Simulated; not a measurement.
What PBEsol and HSE06 cost for K8Ta7WO24

The system is a supercell of composition K8Ta7WO24 with a charge of −1 per cell. A run at the HSE06 level (40 atoms, 1×1×1 shifted k mesh) finished in 64 s, on one NVIDIA H100 GPU and 2 threads of an AMD EPYC 7R13 (Zen 3). Every run below took under five minutes.

Cell: 40 atoms, edges of 7.971 Å, angles of 90°, 12.66 Å³ per atom. Single point with forces, populations and analysis of states, computed with an electronic-structure code. Settings: plane waves to 420 eV with PAW; a 1×1×1 shifted k mesh; no spin polarisation; symmetry off. HSE06 took 64 s on one NVIDIA H100 GPU and 2 threads of an AMD EPYC 7R13 (Zen 3). Result: gap 0.67 eV, largest force 0.605 eV/Å.

The forces show that the atoms are well away from equilibrium.

Starting cell: 40 atoms, edges of 7.971 Å, angles of 90°, 12.66 Å³ per atom. Its atoms' positions may differ from those above. Relaxation of the atoms, computed with an electronic-structure code. Further output: populations. Settings: plane waves to 420 eV with PAW; a 1×1×1 shifted k mesh; no spin polarisation; symmetry off. PBEsol took 89 s on one NVIDIA H100 GPU and 2 threads of an AMD EPYC 7R13 (Zen 3). Result: gap 0.02 eV.

The HSE06 run was launched with:
    dft run in.yaml --threads 2 --pin off --max-ram 30400MiB --runs-dir r --events-out ev --progress --plain --backend cuda --devices 0, --max-vram 18GiB

Each time is the wall time of a single run on a shared host, where other jobs can slow it. Other jobs may have used the GPU too. The program was a development build of December 2026, and later builds may differ in speed. Gaps lie between the cell's highest filled and lowest empty level on the k mesh. The 1×1×1 mesh is coarse, and a denser one would cost more. Results belong to these settings; their convergence is not shown here.
